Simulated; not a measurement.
Li4Se2 at 11 levels of theory: results, times and hardware

Li4Se2 has 6 atoms, and is taken here with a charge of +1 and with spin multiplicity 2. A run at the CCSD(T)/def2-SVP level (100 basis functions) took 22 s, on 4 threads of an Arm Neoverse V1, building on an earlier run. Every run below took under a minute.

Neighbour distances: Li–Se 2.32 to 2.49 Å. Single points, computed with an electronic-structure code. Settings: unrestricted; no search from other starts. Each one ran with 4 threads of an Arm Neoverse V1.

Method      Basis                      Energy (hartree)  Correlation energy (hartree)  Wall time  Notes
LDA         def2-TZVP (152 functions)  −4825.84405       –                             1.5 s      started from an earlier run
PBE-D4      def2-TZVP (152 functions)  −4832.41574       –                             3.2 s      started from an earlier run
B97M-V      def2-TZVP (152 functions)  −4832.44725       –                             13 s       started from an earlier run
r²SCAN-D4   def2-TZVP (152 functions)  −4833.19356       –                             7.5 s      started from an earlier run; also forces
HF          6-31G (90 functions)       −4828.84766       –                             1.0 s
HSE06-D4    def2-TZVP (152 functions)  −4832.59280       –                             4.6 s      started from an earlier run
PBE0-D4     def2-TZVP (152 functions)  −4832.59002       –                             4.8 s      started from an earlier run
r²SCANh-D4  def2-TZVP (152 functions)  −4833.18759       –                             8.0 s      started from an earlier run
MP2         def2-TZVP (152 functions)  −4830.23525       −0.66890                      2.7 s      18 frozen orbitals; started from an earlier run
RPA@PBE     def2-TZVP (152 functions)  −4830.61205       −1.09393                      4.7 s      18 frozen orbitals; started from an earlier run
CCSD(T)     def2-SVP (100 functions)   −4829.45666       −0.49898                      22 s       18 frozen orbitals; started from an earlier run

No ratio to PBE-D4/def2-TZVP is drawn for the higher levels, because of different settings or a start from an earlier run.

The CCSD(T)/def2-SVP run was launched with:
    dft run in.yaml --threads 4 --pin off --events-out ev --progress --plain --max-ram 3916MiB

Times are wall-clock times, each measured once on a shared host, where other jobs can slow it. The program was a development build of December 2026, and later builds may differ in speed. The results hold for the settings shown, and need not be converged.
